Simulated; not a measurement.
# CHGaO2 at 2 levels of theory: results, times and hardware

CHGaO2 has 5 atoms, and is taken here as neutral and with spin multiplicity 1. A run at the r²SCAN-D4/def2-SVP level (79 basis functions) finished in 3.3 s, on 1 thread of an Intel Xeon at 2.5 GHz (Skylake/Cascade Lake).

Neighbour distances: Ga–O 2.03 Å, C–O 1.25 to 1.45 Å, O–H 0.96 Å. Single points, run with an electronic-structure code. Each one ran with 1 thread of an Intel Xeon at 2.5 GHz (Skylake/Cascade Lake).
- r²SCAN-D4 (def2-SVP, 79 functions; no search from other starts): 3.3 s; energy −2113.48356 hartree
- HF (STO-3G, 34 functions): 4.2 s; energy −2086.45998 hartree

No ratio is drawn from the two times, since the runs differ in settings.

The r²SCAN-D4/def2-SVP run was launched with `dft run input.yaml --threads 1 --pin off --max-ram 2610MiB --events-out events.jsonl --progress --plain --runs-dir runs`.

Each time is the wall time of a single run on a host shared with other jobs, which makes it rough. The times of the program are those of a development build of December 2026. Unless noted, its times include a search for a lower state from other starts. The results hold for the settings shown, and need not be converged.
